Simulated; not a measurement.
C10H9ClOs at 9 levels of theory: results, times and hardware

C10H9ClOs has 21 atoms, and is taken here with a charge of +1 and with spin multiplicity 4, which need not be its ground state. A run at the CCSD(T)/def2-SVP level (235 basis functions) finished in 52 s, on one NVIDIA H100 GPU and 2 threads of an AMD EPYC 7R13 (Zen 3), building on an earlier run. Every run below took under a minute.

Neighbour distances: Os–C 2.15 to 2.57 Å, C–Cl 1.71 Å, C–C 1.41 to 1.45 Å, C–H 1.10 Å. Single points, computed with an electronic-structure code. Settings: unrestricted; no search from other starts; core potential; started from an earlier run. Each run used one NVIDIA H100 GPU and 2 threads of an AMD EPYC 7R13 (Zen 3).

Method      Basis                      Energy (hartree)  Correlation energy (hartree)  Wall time  Notes
LDA         def2-TZVP (441 functions)  −932.08107        –                             9.0 s      density fitting
PBE-D4      def2-TZVP (441 functions)  −936.62676        –                             11 s       density fitting
r²SCAN-D4   def2-TZVP (441 functions)  −937.04161        –                             10 s       density fitting
LC-ωPBE     def2-TZVP (441 functions)  −936.83469        –                             10 s       density fitting
PBE0-D4     def2-TZVP (441 functions)  −936.63824        –                             8.5 s      density fitting
r²SCAN0-D4  def2-TZVP (441 functions)  −936.92821        –                             13 s       density fitting
MP2         def2-TZVP (441 functions)  −935.34755        −2.20385                      8.5 s      15 frozen orbitals
RPA@PBE     def2-TZVP (441 functions)  −936.34796        −3.34985                      12 s       15 frozen orbitals
CCSD(T)     def2-SVP (235 functions)   −934.49229        −1.94871                      52 s       15 frozen orbitals

No ratio to PBE-D4/def2-TZVP is drawn for the higher levels, because of different settings or a start from an earlier run.

The CCSD(T)/def2-SVP run was launched with:
    dft run in.yaml --threads 2 --pin off --events-out ev --progress --plain --max-ram 32768MiB --backend cuda --devices 0, --max-vram 18GiB

Each time is the wall time of a single run on a shared host, where other jobs can slow it. Other jobs may have used the GPU too. The times of the program are those of a development build of December 2026. The results hold for the settings shown, and need not be converged.
